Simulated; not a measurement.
# The cost of calculations on Al2H6O2

Al2H6O2 has 10 atoms, and is taken here with a charge of +1 and with spin multiplicity 2. A run at the PBE0-D4/def2-TZVP level (172 basis functions) needed 3.5 s, on 4 threads of an Arm Neoverse V2, building on an earlier run. Every run below took under ten seconds.

Neighbour distances: Al–Al 2.86 Å, Al–O 1.87 Å, Al–H 1.59 Å, O–H 0.96 Å. Single points, run with an electronic-structure code. Settings: def2-TZVP (172 functions); unrestricted; no search from other starts; started from an earlier run. Hardware for each run: 4 threads of an Arm Neoverse V2.
- PBE-D4: 2.5 s; energy −638.37208 hartree
- r²SCAN-D4: 6.0 s; energy −638.68619 hartree
- PBE0-D4: 3.5 s; energy −638.40664 hartree

No ratio to PBE-D4 is drawn for r²SCAN-D4 or PBE0-D4, because of a start from an earlier run.

The PBE0-D4 run was launched with `dft run in.yaml --threads 4 --pin off --events-out ev --progress --plain --max-ram 3916MiB`.

Times are wall-clock times, each measured once on a shared host, where other jobs can slow it. The times of the program are those of a development build of December 2026. Results belong to these settings; their convergence is not shown here.
